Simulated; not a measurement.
# How long does r²SCAN take for TeO5?

The system is a crystal of composition TeO5. A run at the r²SCAN level (12 atoms, 6×6×4 k mesh) needed 56 s, on 1 thread of an AMD EPYC 7R43 (Zen 3).

Cell: 12 atoms, space group P-31m, edges of 5.198, 5.198 and 10.207 Å, angles of 90°, 90° and 120°, 19.90 Å³ per atom. Single points with forces and stress, computed with an electronic-structure code. Settings: no spin polarisation. Hardware for each run: 1 thread of an AMD EPYC 7R43 (Zen 3).
- PBE (plane waves to 420 eV with PAW; 6×6×2 mesh): 15 s; no gap, pressure 0.1 GPa, largest force 0.003 eV/Å
- r²SCAN (plane waves to 500 eV with PAW; 6×6×4 mesh): 56 s; no gap, pressure −3.9 GPa, largest force 0.725 eV/Å

No cost ratio is given, since the runs differ in settings.

The r²SCAN run was launched with `dft run input.yaml --threads 1 --pin off --max-ram 2560MiB --backend cpu --events-out ev --progress --plain --runs-dir out`.

Times are wall-clock times, each measured once on a host shared with other jobs, which makes it rough. The times of the program are those of a development build of December 2026. The results hold for the settings shown, and need not be converged.
